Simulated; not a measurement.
C5H9Al at 2 levels of theory: results, times and hardware

C5H9Al (SMILES C#C[CH](C)[AlH][CH3]) has 15 atoms, and is taken here as neutral and with spin multiplicity 1. A run at the r²SCAN-D4/def2-SVP level (133 basis functions) needed 3.3 s, on 2 threads of an Arm Neoverse V1. Every run below took under ten seconds.

Neighbour distances: Al–C 1.98 to 2.03 Å, C–C 1.20 to 1.54 Å, Al–H 1.55 Å, C–H 1.05 to 1.10 Å. Single points, run with an electronic-structure code. Hardware for each run: 2 threads of an Arm Neoverse V1.

Method     Basis                     Energy (hartree)  HOMO–LUMO gap (eV)  Wall time  Notes
r²SCAN-D4  def2-SVP (133 functions)  −437.92582        4.09                3.3 s      no search from other starts
HF         STO-3G (43 functions)     −431.21877        –                   0.24 s

No cost ratio is given, since the runs differ in settings.

The r²SCAN-D4/def2-SVP run was launched with:
    dft run input.yaml --threads 2 --pin off --max-ram 5220MiB --events-out events.jsonl --progress --plain --runs-dir runs

Each time is the wall time of a single run on a shared host, where other jobs can slow it. The program was a development build of December 2026, and later builds may differ in speed. Unless noted, its times include a search for a lower state from other starts. Results belong to these settings; their convergence is not shown here.
